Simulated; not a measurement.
# What HF and r²SCAN cost for CH6GaN

CH6GaN has 9 atoms, and is taken here as neutral and with spin multiplicity 1. A run at the r²SCAN-D4/def2-SVP level (90 basis functions) needed 1.6 s, on 2 threads of an Intel Xeon at 2.7 GHz. Every run below took under ten seconds.

Neighbour distances: Ga–N 1.90 Å, C–N 1.46 Å, N–H 1.02 Å, C–H 1.09 to 1.10 Å. No bond of normal length joins CH4GaN, H and H, which come within 0.81 Å. Single points, computed with an electronic-structure code. Each one ran with 2 threads of an Intel Xeon at 2.7 GHz.

| Method | Basis | Energy (hartree) | Wall time | Notes |
| --- | --- | --- | --- | --- |
| r²SCAN-D4 | def2-SVP (90 functions) | −2020.89806 | 1.6 s | no search from other starts |
| HF | STO-3G (34 functions) | −1995.41949 | 0.77 s |  |

No cost ratio is given, since the runs differ in settings.

The r²SCAN-D4/def2-SVP run was launched with `dft run input.yaml --threads 2 --pin off --max-ram 4350MiB --events-out events.jsonl --progress --plain --runs-dir runs`.

Each time is the wall time of a single run on a host shared with other jobs, which makes it rough. The times of the program are those of a development build of December 2026. Unless noted, its times include a search for a lower state from other starts. The results hold for the settings shown, and need not be converged.
